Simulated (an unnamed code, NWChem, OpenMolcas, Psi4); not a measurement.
# Timings for CNO: PBE, CCSD(T) and more

CNO has 3 atoms, and is taken here with a charge of +1 and with spin multiplicity 1. A run at the CCSD(T)/cc-pVTZ level (90 basis functions) took 57 s in the unnamed code, on 1 thread of an Arm Neoverse V1.

Neighbour distances: C–O 1.17 Å, C–N 1.22 Å. Single points, run with the unnamed code.

| Method | Basis | Energy (hartree) | Correlation energy (hartree) | HOMO–LUMO gap (eV) | Wall time | Hardware | Notes |
| --- | --- | --- | --- | --- | --- | --- | --- |
| BLYP | cc-pVTZ (90 functions) | −167.56191 | – | – | 30 s | 1 thread, Arm Neoverse V1 |  |
| PBE | cc-pVTZ (90 functions) | −167.39221 | – | – | 14 s | 1 thread, Arm Neoverse V1 |  |
| r²SCAN | STO-3G (15 functions) | −165.24108 | – | – | 26 s | 1 thread, Intel Xeon Platinum 8375C (Ice Lake) |  |
| HF | cc-pVTZ (90 functions) | −166.70407 | – | 11.62 | 16 s | 1 thread, Arm Neoverse V1 |  |
| B3LYP | cc-pVTZ (90 functions) | −167.56622 | – | 1.72 | 21 s | 1 thread, Arm Neoverse V1 |  |
| HSE06 | cc-pVTZ (90 functions) | −167.36625 | – | 1.40 | 56 s | 1 thread, Arm Neoverse V1 |  |
| PBE0 | cc-pVTZ (90 functions) | −167.37358 | – | 2.21 | 65 s | 1 thread, Arm Neoverse V1 |  |
| B2PLYP | cc-pVTZ (90 functions) | −167.45615 | – | – | 24 s | 1 thread, Arm Neoverse V1 | 3 frozen orbitals |
| MP2 | cc-pVTZ (90 functions) | −167.22118 | −0.51711 | – | 47 s | 1 thread, Arm Neoverse V1 | 3 frozen orbitals |
| CCSD(T) | cc-pVTZ (90 functions) | −167.26667 | −0.56259 | – | 57 s | 1 thread, Arm Neoverse V1 | 3 frozen orbitals |
| full CI | STO-3G (15 functions) | −164.72784 | – | – | 6.3 s | 1 thread, Intel Xeon Platinum 8375C (Ice Lake) | 3 frozen orbitals |

No ratio to PBE/cc-pVTZ is drawn for the higher levels, because of different hardware or settings or searches for a lower state. MP2/cc-pVTZ gives 92 % of the correlation energy of CCSD(T)/cc-pVTZ.

The geometry is the same as above. Single points, run with Psi4 1.11. Settings: cc-pVTZ (90 functions).

| Method | Energy (hartree) | Correlation energy (hartree) | HOMO–LUMO gap (eV) | Hardware | Notes |
| --- | --- | --- | --- | --- | --- |
| HF | −166.70407 | – | 11.62 | 1 thread, AMD EPYC 7R43 (Zen 3) | also forces |
| ωB97M-V | −167.52728 | – | 7.15 | 1 thread, Intel Xeon Platinum 8259CL (Cascade Lake) |  |
| DSD-PBEP86 | −167.30059 | – | – | 1 thread, Intel Xeon Platinum 8259CL (Cascade Lake) | 3 frozen orbitals; density fitting for correlation |
| MP2 | −167.22118 | −0.51711 | – | 1 thread, AMD EPYC 7R43 (Zen 3) | 3 frozen orbitals |
| MP3 | −167.22211 | −0.51803 | – | 1 thread, Intel Xeon Platinum 8259CL (Cascade Lake) | 3 frozen orbitals |
| CCSD | −167.23615 | −0.53208 | – | 1 thread, AMD EPYC 7R43 (Zen 3) | 3 frozen orbitals |

MP2 gives 97 % of the correlation energy of CCSD.

The geometry is the same as above. Single points, run with NWChem 7.3.0. Settings: cc-pVTZ (90 functions).

| Method | Energy (hartree) | Correlation energy (hartree) | HOMO–LUMO gap (eV) | Hardware | Notes |
| --- | --- | --- | --- | --- | --- |
| PBE | −167.39221 | – | – | 1 thread, AMD EPYC 9R14 (Zen 4) |  |
| r²SCAN | −167.47824 | – | – | 1 thread, AMD EPYC 9R14 (Zen 4) |  |
| HF | −166.70407 | – | – | 1 thread, AMD EPYC 7R43 (Zen 3) |  |
| B3LYP | −167.56622 | – | 1.72 | 1 thread, AMD EPYC 9R14 (Zen 4) |  |
| B2PLYP | −167.45615 | – | – | 1 thread, Intel Xeon 6975P-C (Granite Rapids) | 3 frozen orbitals |
| MP2 | −167.22118 | −0.51711 | – | 1 thread, AMD EPYC 7R43 (Zen 3) | 3 frozen orbitals |
| CCSD(T) | −167.26667 | −0.56259 | – | 1 thread, AMD EPYC 7R43 (Zen 3) | 3 frozen orbitals |

MP2 gives 92 % of the correlation energy of CCSD(T).

The geometry is the same as above. Single points, computed with OpenMolcas 26.06.

| Method | Basis | Energy (hartree) | Correlation energy (hartree) | HOMO–LUMO gap (eV) | Hardware | Notes |
| --- | --- | --- | --- | --- | --- | --- |
| PBE | cc-pVTZ (90 functions) | −167.39221 | – | 0.71 | 1 thread, AMD EPYC 9R45 (Zen 5) |  |
| r²SCAN | cc-pVTZ (90 functions) | −167.47824 | – | 0.15 | 1 thread, AMD EPYC 9R45 (Zen 5) |  |
| HF | cc-pVTZ (90 functions) | −166.70407 | – | 11.62 | 1 thread, AMD EPYC 9R45 (Zen 5) |  |
| PBE0 | cc-pVTZ (90 functions) | −167.37358 | – | 2.21 | 1 thread, AMD EPYC 9R45 (Zen 5) |  |
| B2PLYP | cc-pVTZ (90 functions) | −167.45615 | – | – | 1 thread, AMD EPYC 9R45 (Zen 5) | 3 frozen orbitals |
| MP2 | cc-pVTZ (90 functions) | −167.22118 | −0.51711 | – | 1 thread, AMD EPYC 9R45 (Zen 5) | 3 frozen orbitals |
| CISD | STO-3G (15 functions) | −164.69186 | −0.19711 | – | 1 thread, Arm Neoverse V1 | 3 frozen orbitals |
| CCSD(T) | cc-pVTZ (90 functions) | −167.26667 | −0.56260 | – | 1 thread, AMD EPYC 9R45 (Zen 5) | 3 frozen orbitals |

MP2/cc-pVTZ gives 92 % of the correlation energy of CCSD(T)/cc-pVTZ.

The CCSD(T)/cc-pVTZ (unnamed code) run was launched with `dft run molecule.yaml --threads 1 --pin off --max-ram 3480MiB --events-out events.jsonl --progress --plain --runs-dir runs`.

Times are wall-clock times, each measured once on a host shared with other jobs, which makes it rough. The times of the unnamed code are those of a development build of December 2026. Unless noted, its times include a search for a lower state from other starts. The results hold for the settings shown, and need not be converged.
